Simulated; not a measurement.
# The cost of calculations on Sr3MgSe4

The system is a crystal of composition Sr3MgSe4. A run at the r²SCAN level (8 atoms, 6×6×6 k mesh) needed 26 s, on 2 threads of an Arm Neoverse V2. Every run below took under a minute.

Cell: 8 atoms, space group I4/mmm, edges of 7.447 Å, angles of 131.2°, 131.2° and 71.5°, 28.60 Å³ per atom. Single points with forces and stress, run with an electronic-structure code. Settings: a 6×6×6 k mesh; no spin polarisation. Each run used 2 threads of an Arm Neoverse V2.

| Method | Basis | Gap (eV) | Pressure (GPa) | Largest force (eV/Å) | Wall time | Notes |
| --- | --- | --- | --- | --- | --- | --- |
| PBE | PAW, 420 eV | 1.99 | 0.5 | 0.009 | 15 s | also bands on a path |
| r²SCAN | PAW, 500 eV | 2.67 | 0.0 | 0.005 | 26 s |  |

No ratio is drawn from the two times, since the runs differ in settings.

The r²SCAN run was launched with `dft run input.yaml --threads 2 --pin off --max-ram 3686MiB --backend cpu --events-out ev --progress --plain --runs-dir out`.

Times are wall-clock times, each measured once on a host shared with other jobs, which makes it rough. The times of the program are those of a development build of December 2026. Gaps are read on the k mesh, which can miss the band edges. The results hold for the settings shown, and need not be converged.
